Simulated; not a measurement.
What LDA and CCSD(T) cost for Ge2Si2H10

Ge2Si2H10 (SMILES [SiH3][SiH2][GeH2][GeH3]) has 14 atoms, and is taken here as neutral and with spin multiplicity 1. A run at the CCSD(T)/def2-SVP level (150 basis functions) took 31 s, on 4 threads of an Arm Neoverse V2. Every run below took under a minute.

Neighbour distances include: Ge–Ge 2.42 Å, Ge–Si 2.38 Å, Si–Si 2.34 Å, Ge–H 1.54 Å. Single points, computed with an electronic-structure code. Each run used 4 threads of an Arm Neoverse V2.

Method     Basis                       Energy (hartree)  Correlation energy (hartree)  HOMO–LUMO gap (eV)  Dipole (D)  Wall time  Notes
LDA        def2-TZVPP (320 functions)  −4730.28769       –                             5.63                –           2.7 s
revPBE-D4  def2-TZVPP (320 functions)  −4738.60973       –                             5.76                –           4.2 s
B97M-V     def2-TZVPP (320 functions)  −4738.10411       –                             6.11                –           24 s
r²SCAN-D4  def2-TZVPP (320 functions)  −4738.95042       –                             6.20                0.14        11 s       also forces
BHLYP-D4   def2-TZVPP (320 functions)  −4738.99464       –                             9.32                –           10 s
HSE06-D4   def2-TZVPP (320 functions)  −4738.24380       –                             6.79                –           10 s
PBE0-D4    def2-TZVPP (320 functions)  −4738.25810       –                             7.54                –           9.5 s
B2PLYP     def2-TZVPP (320 functions)  −4738.02602       –                             –                   –           15 s       28 frozen orbitals
MP2        def2-TZVPP (320 functions)  −4735.22822       −0.78698                      –                   –           11 s       28 frozen orbitals
RPA@PBE    def2-TZVPP (320 functions)  −4735.74457       −1.39414                      –                   –           12 s       28 frozen orbitals
CCSD(T)    def2-SVP (150 functions)    −4734.46929       −0.76250                      –                   –           31 s       28 frozen orbitals

With matching settings and hardware, B2PLYP/def2-TZVPP took about 5.4 times as long as LDA/def2-TZVPP, MP2/def2-TZVPP about 3.9 times and RPA@PBE/def2-TZVPP about 4.4 times. No ratio to LDA/def2-TZVPP is drawn for r²SCAN-D4/def2-TZVPP or CCSD(T)/def2-SVP, since the runs differ in settings.

The CCSD(T)/def2-SVP run was launched with:
    dft run in.yaml --threads 4 --pin off --events-out ev --progress --plain --max-ram 11315MiB

Times are wall-clock times, each measured once on a shared host, where other jobs can slow it. The program was a development build of December 2026, and later builds may differ in speed. Unless noted, its times include a search for a lower state from other starts. Results belong to these settings; their convergence is not shown here.
